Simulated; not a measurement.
# CH6BInSi: results and run times by method

CH6BInSi has 10 atoms, and is taken here as neutral and with spin multiplicity 1. A run at the r²SCAN-D4/def2-SVP level (102 basis functions) finished in 2.4 s, on 2 threads of an Intel Xeon Platinum 8259CL (Cascade Lake). Every run below took under ten seconds.

Neighbour distances include: In–Si 2.84 Å, Si–C 1.87 Å, B–C 1.66 Å, Si–H 1.51 Å. Single points, computed with an electronic-structure code. Hardware for each run: 2 threads of an Intel Xeon Platinum 8259CL (Cascade Lake).

| Method | Basis | Energy (hartree) | HOMO–LUMO gap (eV) | Wall time | Notes |
| --- | --- | --- | --- | --- | --- |
| r²SCAN-D4 | def2-SVP (102 functions) | −546.00368 | 1.97 | 2.4 s | no search from other starts; core potential |
| HF | STO-3G (52 functions) | −6033.65106 | – | 0.70 s |  |

No cost ratio is given, since the runs differ in settings.

The r²SCAN-D4/def2-SVP run was launched with `dft run input.yaml --threads 2 --pin off --max-ram 4350MiB --events-out events.jsonl --progress --plain --runs-dir runs`.

Each time is the wall time of a single run on a host shared with other jobs, which makes it rough. The times of the program are those of a development build of December 2026. Unless noted, its times include a search for a lower state from other starts. Results belong to these settings; their convergence is not shown here.
